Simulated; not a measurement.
# What HF and r²SCAN cost for CH5AlCl2Si

CH5AlCl2Si (SMILES [Cl][AlH][CH2][SiH2]Cl) has 10 atoms, and is taken here as neutral and with spin multiplicity 1. A run at the r²SCAN-D4/def2-SVP level (111 basis functions) finished in 1.9 s, on 2 threads of an Arm Neoverse V2. Every run below took under ten seconds.

Neighbour distances include: Si–Cl 2.03 Å, Al–Cl 2.02 Å, Si–C 1.90 Å, Al–C 1.99 Å. Single points, run with an electronic-structure code. Hardware for each run: 2 threads of an Arm Neoverse V2.

| Method | Basis | Energy (hartree) | Wall time | Notes |
| --- | --- | --- | --- | --- |
| r²SCAN-D4 | def2-SVP (111 functions) | −1492.93771 | 1.9 s | no search from other starts |
| HF | STO-3G (46 functions) | −1474.27242 | 0.16 s |  |

No cost ratio is given, since the runs differ in settings.

The r²SCAN-D4/def2-SVP run was launched with `dft run input.yaml --threads 2 --pin off --max-ram 4350MiB --events-out events.jsonl --progress --plain --runs-dir runs`.

Times are wall-clock times, each measured once on a host shared with other jobs, which makes it rough. The times of the program are those of a development build of December 2026. Unless noted, its times include a search for a lower state from other starts. The results hold for the settings shown, and need not be converged.
